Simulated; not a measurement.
# CaSiH4O at 2 levels of theory: results, times and hardware

CaSiH4O has 7 atoms, and is taken here as neutral and with spin multiplicity 1. A run at the r²SCAN-D4/def2-SVP level (76 basis functions) needed 1.7 s, on 2 threads of an Arm Neoverse V1. Every run below took under ten seconds.

Neighbour distances include: Ca–Si 2.62 Å, Ca–O 2.04 Å, Si–O 1.56 Å, Ca–H 1.75 Å. No bond of normal length joins CaSiH2O, H and H, which come within 0.83 Å. Single points, run with an electronic-structure code. Each run used 2 threads of an Arm Neoverse V1.
- r²SCAN-D4 (def2-SVP, 76 functions; no search from other starts): 1.7 s; energy −1044.31774 hartree
- HF (STO-3G, 31 functions): 0.12 s; energy −1031.54649 hartree

No ratio is drawn from the two times, since the runs differ in settings.

The r²SCAN-D4/def2-SVP run was launched with `dft run input.yaml --threads 2 --pin off --max-ram 4350MiB --events-out events.jsonl --progress --plain --runs-dir runs`.

Times are wall-clock times, each measured once on a host shared with other jobs, which makes it rough. The times of the program are those of a development build of December 2026. Unless noted, its times include a search for a lower state from other starts. Results belong to these settings; their convergence is not shown here.
